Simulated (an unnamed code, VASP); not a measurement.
# Ga18CN17 at 2 levels of theory: results, times and hardware

The system is a supercell of composition Ga18CN17 with a charge of −1 per cell. A relaxation of the atoms at the r²SCAN level (36 atoms, 2×2×2 shifted k mesh) needed 2.0 min in the unnamed code, on 8 threads of an Intel Xeon at 2.5 GHz (Skylake/Cascade Lake).

Starting cell: 36 atoms, edges of 7.567 Å, angles of 78.2°, 11.37 Å³ per atom. Relaxation of the atoms, run with the unnamed code. Further output: fields on a grid. Settings: plane waves to 500 eV with PAW; a 2×2×2 shifted k mesh; no spin polarisation. r²SCAN took 2.0 min on 8 threads of an Intel Xeon at 2.5 GHz (Skylake/Cascade Lake). Result: gap 3.39 eV.

Another structure of this composition: 36 atoms, edges of 7.497 Å, angles of 78.2°, 11.05 Å³ per atom. Single point with forces, stress and fields on a grid, run with VASP 6.6.1. Settings: plane waves to 520 eV with PAW (C, Ga_d, N); a 2×2×2 shifted k mesh; no spin polarisation; LDA with 1 MPI rank on an Intel Xeon (Emerald Rapids). Result: largest force 0.021 eV/Å.

The r²SCAN run was launched with `dft run input.yaml --threads 8 --pin off --max-ram 20480MiB --backend cpu --events-out ev --progress --plain --runs-dir out`.

Each time is the wall time of a single run on a host shared with other jobs, which makes it rough. The times of the unnamed code are those of a development build of December 2026. Gaps lie between the cell's highest filled and lowest empty level on the k mesh. The results hold for the settings shown, and need not be converged.
